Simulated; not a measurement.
# Timings for DyOCl: PBE and r²SCAN

The system is a crystal of composition DyOCl. A run at the r²SCAN level (6 atoms, 6×6×6 k mesh) needed 35 s, on 8 threads of an Arm Neoverse V2.

Cell: 6 atoms, space group R-3m, edges of 9.706 Å, angles of 22.5°, 19.60 Å³ per atom. Single points with forces, stress and populations, computed with an electronic-structure code. Settings: a 6×6×6 k mesh; spin-polarised.
- PBE+U (plane waves to 420 eV with PAW; U = 3 eV on Dy; also fields on a grid): 61 s on 4 threads of an Intel Xeon 6975P-C (Granite Rapids); gap 2.73 eV, pressure 3.1 GPa
- r²SCAN (plane waves to 500 eV with PAW): 35 s on 8 threads of an Arm Neoverse V2; gap 0.63 eV, pressure 1.3 GPa

No cost ratio is given, since the runs differ in hardware and settings.

The r²SCAN run was launched with `dft run input.yaml --threads 8 --pin off --max-ram 12288MiB --backend cpu --events-out ev --progress --plain --runs-dir out`.

Times are wall-clock times, each measured once on a host shared with other jobs, which makes it rough. The times of the program are those of a development build of December 2026. With spin, its times can include a search for a lower state. Gaps are read on the k mesh, which can miss the band edges. Some runs may not have reached the lowest state. Results belong to these settings; their convergence is not shown here.
